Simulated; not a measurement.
# The cost of calculations on Na2Sb

Na2Sb has 3 atoms, and is taken here as neutral and with spin multiplicity 4, which need not be its ground state. A run at the RPA@PBE/def2-TZVP level (114 basis functions) finished in 3.1 s, on 4 threads of an Arm Neoverse V1, building on an earlier run.

Neighbour distances: Na–Sb 3.05 Å. Single points, computed with an electronic-structure code. Settings: def2-TZVP (114 functions); unrestricted; no search from other starts; core potential; started from an earlier run. Each one ran with 4 threads of an Arm Neoverse V1.

| Method | Energy (hartree) | Correlation energy (hartree) | Wall time | Notes |
| --- | --- | --- | --- | --- |
| LDA | −562.76754 | – | 0.75 s |  |
| PBE-D4 | −564.59804 | – | 1.7 s |  |
| r²SCAN-D4 | −564.86550 | – | 4.3 s |  |
| HF | −562.99579 | – | 2.3 s |  |
| BHLYP-D4 | −564.75223 | – | 2.2 s |  |
| LC-ωPBE | −564.71060 | – | 6.0 s |  |
| r²SCANh-D4 | −564.84808 | – | 4.3 s |  |
| MP2 | −563.63818 | −0.64236 | 2.2 s | 6 frozen orbitals |
| RPA@PBE | −563.92028 | −0.94759 | 3.1 s | 6 frozen orbitals |

No ratio to PBE-D4 is drawn for the higher levels, because of a start from an earlier run.

The RPA@PBE run was launched with `dft run in.yaml --threads 4 --pin off --events-out ev --progress --plain --max-ram 3916MiB`.

Times are wall-clock times, each measured once on a shared host, where other jobs can slow it. The program was a development build of December 2026, and later builds may differ in speed. The results hold for the settings shown, and need not be converged.
